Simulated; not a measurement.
# How long does r²SCAN take for BSnSiH6?

BSnSiH6 has 9 atoms, and is taken here as neutral and with spin multiplicity 2. A run at the r²SCAN-D4/def2-SVP level (88 basis functions) needed 4.5 s, on 2 threads of an Arm Neoverse V2. Every run below took under ten seconds.

Neighbour distances include: Sn–Si 2.56 Å, B–Si 1.93 Å, Sn–H 1.82 Å, Si–H 1.49 Å. No bond of normal length joins BSnSiH4, H and H, which come within 0.79 Å. Single points, run with an electronic-structure code. Settings: unrestricted. Hardware for each run: 2 threads of an Arm Neoverse V2.
- r²SCAN-D4 (def2-SVP, 88 functions; no search from other starts; core potential): 4.5 s; energy −532.03869 hartree
- HF (STO-3G, 47 functions): 2.5 s; energy −6276.60276 hartree

No ratio is drawn from the two times, since the runs differ in settings. ⟨S²⟩ of the unrestricted determinant reaches 1.09, against 0.75 for a pure spin state.

The r²SCAN-D4/def2-SVP run was launched with `dft run input.yaml --threads 2 --pin off --max-ram 4350MiB --events-out events.jsonl --progress --plain --runs-dir runs`.

Each time is the wall time of a single run on a shared host, where other jobs can slow it. The times of the program are those of a development build of December 2026. Unless noted, its times include a search for a lower state from other starts. Results belong to these settings; their convergence is not shown here.
